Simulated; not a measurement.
Timings for CH3ClZn: PBE, CCSD(T) and more

CH3ClZn has 6 atoms, and is taken here as neutral and with spin multiplicity 1. A run at the CCSD(T)/def2-TZVPP level (179 basis functions) needed 52 s, on 2 threads of an Arm Neoverse V2. Every run below took under a minute.

Neighbour distances: C–Cl 1.77 Å, C–H 1.09 Å. No bond of normal length joins CH3Cl and Zn, which come within 3.19 Å. Single points, run with an electronic-structure code. Settings: def2-TZVPP (179 functions). Each one ran with 2 threads of an Arm Neoverse V2.

Method     Energy (hartree)  Correlation energy (hartree)  HOMO–LUMO gap (eV)  Wall time  Notes
PBE-D4     −2279.02578       –                             –                   2.0 s
r²SCAN-D4  −2279.45592       –                             –                   4.8 s
B3LYP-D4   −2279.61729       –                             –                   2.9 s
PBE0-D4    −2279.08447       –                             5.88                3.1 s
ωB97M-V    −2279.38512       –                             –                   8.5 s
CCSD(T)    −2277.83143       −0.88586                      –                   52 s       15 frozen orbitals

With matching settings and hardware, r²SCAN-D4 took about 2.3 times as long as PBE-D4, ωB97M-V about 4.2 times and CCSD(T) about 25 times.

The CCSD(T) run was launched with:
    dft run in.yaml --threads 2 --pin off --events-out ev --progress --plain --max-ram 4352MiB

Each time is the wall time of a single run on a host shared with other jobs, which makes it rough. The times of the program are those of a development build of December 2026. Unless noted, its times include a search for a lower state from other starts. The results hold for the settings shown, and need not be converged.
